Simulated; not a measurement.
# Timings for MgSi2H6: PBE, CCSD(T) and more

MgSi2H6 has 9 atoms, and is taken here as neutral and with spin multiplicity 1. A run at the CCSD(T)/def2-TZVPP level (200 basis functions) needed 25 s, on 4 threads of an AMD EPYC 7B13 (Zen 3), building on an earlier run.

Neighbour distances: Mg–Si 2.59 Å, Si–H 1.49 to 1.50 Å. Single points, run with an electronic-structure code. Settings: no search from other starts; started from an earlier run. Hardware for each run: 4 threads of an AMD EPYC 7B13 (Zen 3).

| Method | Basis | Energy (hartree) | Correlation energy (hartree) | HOMO–LUMO gap (eV) | Wall time | Notes |
| --- | --- | --- | --- | --- | --- | --- |
| PBE-D4 | def2-TZVP (142 functions) | −782.22954 | – | 3.64 | 0.80 s |  |
| revPBE-D4 | def2-TZVP (142 functions) | −782.51457 | – | 3.68 | 0.70 s |  |
| B97M-V | def2-TZVP (142 functions) | −782.46916 | – | 3.83 | 2.8 s |  |
| r²SCAN-D4 | def2-TZVP (142 functions) | −782.57647 | – | 4.04 | 1.5 s |  |
| HF | def2-TZVP (142 functions) | −780.96565 | – | 9.67 | 0.55 s |  |
| BHLYP-D4 | def2-TZVP (142 functions) | −782.66839 | – | 6.72 | 1.1 s |  |
| LC-ωPBE | def2-TZVP (142 functions) | −782.40641 | – | 9.44 | 1.1 s |  |
| ωB97X-V | def2-TZVP (142 functions) | −782.53525 | – | 9.03 | 2.4 s |  |
| B2PLYP | def2-TZVP (142 functions) | −782.33826 | – | – | 1.7 s | 11 frozen orbitals |
| MP2 | def2-TZVP (142 functions) | −781.40535 | −0.43968 | – | 0.85 s | 11 frozen orbitals |
| RPA@PBE | def2-TZVP (142 functions) | −781.75029 | −0.82586 | – | 1.7 s | 11 frozen orbitals |
| CCSD(T) | def2-TZVPP (200 functions) | −781.50230 | −0.53571 | – | 25 s | 11 frozen orbitals |

No ratio to PBE-D4/def2-TZVP is drawn for the higher levels, because of different settings or a start from an earlier run.

The CCSD(T)/def2-TZVPP run was launched with `dft run in.yaml --threads 4 --pin off --events-out ev --progress --plain --max-ram 3916MiB`.

Times are wall-clock times, each measured once on a shared host, where other jobs can slow it. The program was a development build of December 2026, and later builds may differ in speed. Results belong to these settings; their convergence is not shown here.
